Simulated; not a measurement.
# Hf7NO16 at 3 levels of theory: results, times and hardware

The system is a supercell of composition Hf7NO16. A run at the HSE06 level (24 atoms, 1×1×1 shifted k mesh) finished in 36 s, on one NVIDIA H100 GPU and 2 threads of an AMD EPYC 7R13 (Zen 3), building on an earlier run. Every run below took under a minute.

Cell: 24 atoms, edges of 7.471, 6.784 and 7.336 Å, angles of 63.8°, 65.7° and 61.7°, 11.83 Å³ per atom. Single points with forces, run with an electronic-structure code. Settings: a 1×1×1 shifted k mesh; spin-polarised; total moment held. Hardware for each run: one NVIDIA H100 GPU and 2 threads of an AMD EPYC 7R13 (Zen 3).

| Method | Basis | Gap (eV) | Largest force (eV/Å) | Net moment (μB) | Wall time | Notes |
| --- | --- | --- | --- | --- | --- | --- |
| PBE | PAW (an earlier set), 550 eV | 1.19 | 0.016 | 1.00 | 3.3 s |  |
| r²SCAN | PAW (an earlier set), 500 eV | 1.88 | 0.375 | 1.00 | 8.9 s |  |
| HSE06 | PAW (an earlier set), 420 eV | 3.25 | 1.166 | 1.00 | 36 s | started from an earlier run; also populations, field gradients and analysis of states |

No ratio to PBE is drawn for r²SCAN or HSE06, since the runs differ in settings.

Each time is the wall time of a single run on a shared host, where other jobs can slow it. Other jobs may have used the GPU too. The times of the program are those of a development build of December 2026. With spin, its times can include a search for a lower state. Gaps lie between the cell's highest filled and lowest empty level on the k mesh. The 1×1×1 mesh is coarse, and a denser one would cost more. The results hold for the settings shown, and need not be converged.
